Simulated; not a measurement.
Ta5AlB2 at 2 levels of theory: results, times and hardware

The system is a crystal of composition Ta5AlB2. A run at the r²SCAN level (16 atoms, 8×8×8 k mesh) took 45 s, on 1 thread of an AMD EPYC 9R45 (Zen 5). Every run below took under five minutes.

Cell: 16 atoms, space group I4/mcm, edges of 7.377 Å, angles of 129.5°, 129.5° and 74.2°, 14.57 Å³ per atom. Single points with forces and stress, run with an electronic-structure code. Settings: an 8×8×8 k mesh; no spin polarisation. Hardware for each run: 1 thread of an AMD EPYC 9R45 (Zen 5).

Method  Basis        Gap (eV)  Pressure (GPa)  Largest force (eV/Å)  Wall time  Notes
PBE     PAW, 420 eV  none      0.0             0.008                 1.8 min    also bands on a path, DOS, populations and fields on a grid
r²SCAN  PAW, 500 eV  none      −2.7            0.049                 45 s

No cost ratio is given, since the runs differ in settings.

The r²SCAN run was launched with:
    dft run input.yaml --threads 1 --pin off --max-ram 2560MiB --backend cpu --events-out ev --progress --plain --runs-dir out

Each time is the wall time of a single run on a host shared with other jobs, which makes it rough. The times of the program are those of a development build of December 2026. Results belong to these settings; their convergence is not shown here.
